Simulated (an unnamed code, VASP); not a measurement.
# Timings for MgZr2N2: PBE and r²SCAN

The system is a crystal of composition MgZr2N2. A run at the r²SCAN level (5 atoms, 12×12×4 k mesh) finished in 9.0 min in VASP, with 1 MPI rank on an Intel Xeon.

Starting cell: 5 atoms, space group P-3m1, edges of 3.319, 3.319 and 8.104 Å, angles of 90°, 90° and 120°, 15.46 Å³ per atom. Relaxation of cell and atoms, computed with the unnamed code. Settings: plane waves to 420 eV with PAW; a 4×4×2 k mesh; no spin polarisation; PBE. Result: relaxed volume 18.36 Å³/atom, no gap.

Another cell: 5 atoms, space group P-3m1, edges of 3.587, 3.587 and 8.287 Å, angles of 90°, 90° and 120°, 18.47 Å³ per atom. Single point with forces and stress, run with VASP 6.6.1. Settings: plane waves to 660 eV with PAW (Mg, N, Zr_sv); a 12×12×4 k mesh; no spin polarisation. r²SCAN took 9.0 min with 1 MPI rank on an Intel Xeon. Result: no gap, pressure −0.7 GPa, largest force 0.062 eV/Å.

The time of r²SCAN includes a first step with PBE, which took 2.5 min.

Each step of the r²SCAN run was launched with `mpirun -np 1 vasp_std > vasp.out`.

Each time is the wall time of a single run on a host shared with other jobs, which makes it rough. The unnamed code was a development build of December 2026. The 4×4×2 mesh is coarse, and a denser one would cost more. The results hold for the settings shown, and need not be converged.
